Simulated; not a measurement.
# Timings for Si3H3F2: r²SCAN, CCSD(T) and more

Si3H3F2 (SMILES F[SiH](F)[SiH]=[SiH]) has 8 atoms, and is taken here as neutral and with spin multiplicity 2. A run at the CCSD(T)/def2-SVP level (97 basis functions) finished in 19 s, on 2 threads of an Intel Xeon 6975P-C (Granite Rapids). Every run below took under a minute.

Neighbour distances: Si–Si 2.29 to 2.35 Å, Si–F 1.61 Å, Si–H 1.49 to 1.52 Å. Single points, computed with an electronic-structure code. Settings: unrestricted. Each run used 2 threads of an Intel Xeon 6975P-C (Granite Rapids).

| Method | Basis | Energy (hartree) | Correlation energy (hartree) | Wall time | Notes |
| --- | --- | --- | --- | --- | --- |
| MP2 | def2-TZVPP (230 functions) | −1068.40310 | −0.80339 | 15 s | 17 frozen orbitals |
| CCSD(T) | def2-SVP (97 functions) | −1067.70587 | −0.68185 | 19 s | 17 frozen orbitals |

No cost ratio is given, since the runs differ in settings. ⟨S²⟩ of the unrestricted determinant reaches 1.12, against 0.75 for a pure spin state.

Another geometry was used too. Neighbour distances: Si–Si 2.22 to 2.28 Å, Si–F 1.62 Å, Si–H 1.45 to 1.52 Å. Single point, computed with an electronic-structure code. Settings: def2-SVP (97 functions); unrestricted; no search from other starts. r²SCAN-D4 took 3.6 s on 2 threads of an Intel Xeon 6975P-C (Granite Rapids). Result: energy −1069.38205 hartree.

The CCSD(T)/def2-SVP run was launched with `dft run input.yaml --threads 2 --pin off --max-ram 4350MiB --events-out events.jsonl --progress --plain --runs-dir runs`.

Times are wall-clock times, each measured once on a shared host, where other jobs can slow it. The program was a development build of December 2026, and later builds may differ in speed. Unless noted, its times include a search for a lower state from other starts. The results hold for the settings shown, and need not be converged.
